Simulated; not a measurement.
# Timings for C3H6GeS: LDA, CCSD(T) and more

C3H6GeS (SMILES [GeH3][CH]=C1CS1) has 11 atoms, and is taken here as neutral and with spin multiplicity 1. A run at the CCSD(T)/def2-TZVPP level (267 basis functions) took 2.4 min, on 4 threads of an Intel Xeon Platinum 8488C (Sapphire Rapids). Every run below took under five minutes.

Neighbour distances include: Ge–C 1.93 Å, C–S 1.73 to 1.83 Å, C–C 1.32 to 1.45 Å, Ge–H 1.54 Å. Single points, computed with an electronic-structure code. Each one ran with 4 threads of an Intel Xeon Platinum 8488C (Sapphire Rapids).

| Method | Basis | Energy (hartree) | Correlation energy (hartree) | HOMO–LUMO gap (eV) | Dipole (D) | Wall time | Notes |
| --- | --- | --- | --- | --- | --- | --- | --- |
| LDA | def2-TZVPP (267 functions) | −2587.48655 | – | 4.16 | – | 1.1 s |  |
| revPBE-D4 | def2-TZVPP (267 functions) | −2592.88482 | – | 4.26 | – | 1.6 s |  |
| B97M-V | def2-TZVPP (267 functions) | −2592.63896 | – | 4.72 | – | 6.0 s |  |
| r²SCAN-D4 | def2-TZVPP (267 functions) | −2593.01347 | – | 4.63 | 0.88 | 3.4 s | also forces |
| HSE06-D4 | def2-TZVPP (267 functions) | −2592.56655 | – | 5.46 | – | 3.0 s |  |
| PBE0-D4 | def2-TZVPP (267 functions) | −2592.58099 | – | 6.22 | – | 2.8 s |  |
| ωB97X-V | def2-TZVPP (267 functions) | −2592.83138 | – | 10.57 | – | 6.5 s |  |
| PBE-QIDH | def2-TZVPP (267 functions) | −2592.13889 | – | – | – | 5.5 s | 17 frozen orbitals |
| MP2 | def2-QZVPP (510 functions) | −2591.26842 | −1.22971 | – | – | 23 s | 17 frozen orbitals |
| RPA@PBE | def2-TZVPP (267 functions) | −2591.40917 | −1.50028 | – | – | 4.3 s | 17 frozen orbitals |
| CCSD(T) | def2-TZVPP (267 functions) | −2590.98487 | −1.00432 | – | – | 2.4 min | 17 frozen orbitals |

With matching settings and hardware, PBE-QIDH/def2-TZVPP took about 5.0 times as long as LDA/def2-TZVPP, RPA@PBE/def2-TZVPP about 3.9 times and CCSD(T)/def2-TZVPP about 130 times. No ratio to LDA/def2-TZVPP is drawn for r²SCAN-D4/def2-TZVPP or MP2/def2-QZVPP, since the runs differ in settings.

The CCSD(T)/def2-TZVPP run was launched with `dft run in.yaml --threads 4 --pin off --events-out ev --progress --plain --max-ram 10444MiB`.

Each time is the wall time of a single run on a host shared with other jobs, which makes it rough. The program was a development build of December 2026, and later builds may differ in speed. Unless noted, its times include a search for a lower state from other starts. The results hold for the settings shown, and need not be converged.
